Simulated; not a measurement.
# MgBeH2 at 17 levels of theory: results, times and hardware

MgBeH2 has 4 atoms, and is taken here as neutral and with spin multiplicity 3, which need not be its ground state. A run at the CCSD(T)/def2-QZVPP level (159 basis functions) took 9.5 s, on 4 threads of an Arm Neoverse V2. Every run below took under a minute.

Neighbour distances: Mg–Be 2.57 Å, Mg–H 1.71 to 2.01 Å, Be–H 1.42 Å. The geometry need not be a minimum. Single points, computed with an electronic-structure code.

| Method | Basis | Energy (hartree) | Correlation energy (hartree) | Wall time | Hardware | Notes |
| --- | --- | --- | --- | --- | --- | --- |
| PBE | 6-31G (26 functions) | −215.70584 | – | 1.2 s | 1 thread, Arm Neoverse V2 | unrestricted |
| revPBE | 6-31G (26 functions) | −215.82640 | – | 1.3 s | 1 thread, Arm Neoverse V2 | unrestricted |
| B97M-V | 6-31G (26 functions) | −215.85172 | – | 10 s | 1 thread, Arm Neoverse V2 | unrestricted |
| r²SCAN | 6-31G (26 functions) | −215.83337 | – | 3.2 s | 1 thread, Arm Neoverse V2 | unrestricted |
| HF | 6-31G (26 functions) | −215.27811 | – | 0.18 s | 1 thread, Arm Neoverse V2 | unrestricted |
| B3LYP | 6-31G (26 functions) | −215.89990 | – | 1.1 s | 1 thread, Arm Neoverse V2 | unrestricted |
| PBE0 | 6-31G (26 functions) | −215.73377 | – | 0.90 s | 1 thread, Arm Neoverse V2 | unrestricted |
| ωB97M-V | 6-31G (26 functions) | −215.82398 | – | 6.5 s | 1 thread, Arm Neoverse V2 | unrestricted |
| B2PLYP | 6-31G (26 functions) | −215.71427 | – | 0.93 s | 1 thread, Arm Neoverse V2 | 6 frozen orbitals; unrestricted |
| MP2 | 6-31G (26 functions) | −215.31634 | −0.03823 | 0.33 s | 1 thread, Arm Neoverse N1 | 1 frozen orbital; unrestricted |
| RPA@PBE | 6-31G (26 functions) | −215.37607 | −0.11006 | 2.0 s | 1 thread, Arm Neoverse V2 | 6 frozen orbitals; unrestricted |
| MRCISD+Q(2,6) | 6-31G (26 functions) | −215.33053 | – | 1.1 s | 1 thread, Arm Neoverse V2 | frozen core; restricted open-shell |
| CCSD(T) | 6-31G (26 functions) | −215.32992 | −0.05181 | 0.60 s | 1 thread, Arm Neoverse V2 | 6 frozen orbitals; unrestricted |
| CCSD(T) | def2-QZVPP (159 functions) | −215.42015 | −0.09699 | 9.5 s | 4 threads, Arm Neoverse V2 | 6 frozen orbitals; unrestricted |
| CCSDT | 6-31G (26 functions) | −215.33427 | −0.05615 | 58 s | 1 thread, Arm Neoverse V2 | 1 frozen orbital; unrestricted; also forces |
| CCSDT(Q) | 6-31G (26 functions) | −215.33044 | −0.05233 | 1.5 s | 1 thread, Arm Neoverse V2 | 6 frozen orbitals; unrestricted |
| CCSDTQ | 6-31G (26 functions) | −215.33045 | −0.05234 | 8.5 s | 1 thread, Arm Neoverse V2 | 6 frozen orbitals; unrestricted |
| full CI | 6-31G (26 functions) | −215.33045 | – | 2.3 s | 1 thread, Arm Neoverse V2 | 6 frozen orbitals; restricted open-shell |

No ratio to PBE/6-31G is drawn for the higher levels, because of different hardware or settings or searches for a lower state. CCSDTQ/6-31G lies 0.53 millihartree below CCSD(T)/6-31G.

The CCSD(T)/def2-QZVPP run was launched with `dft run in.yaml --threads 4 --pin off --events-out ev --progress --plain --max-ram 9574MiB`.

Times are wall-clock times, each measured once on a host shared with other jobs, which makes it rough. The program was a development build of December 2026, and later builds may differ in speed. Unless noted, its times include a search for a lower state from other starts. The results hold for the settings shown, and need not be converged.
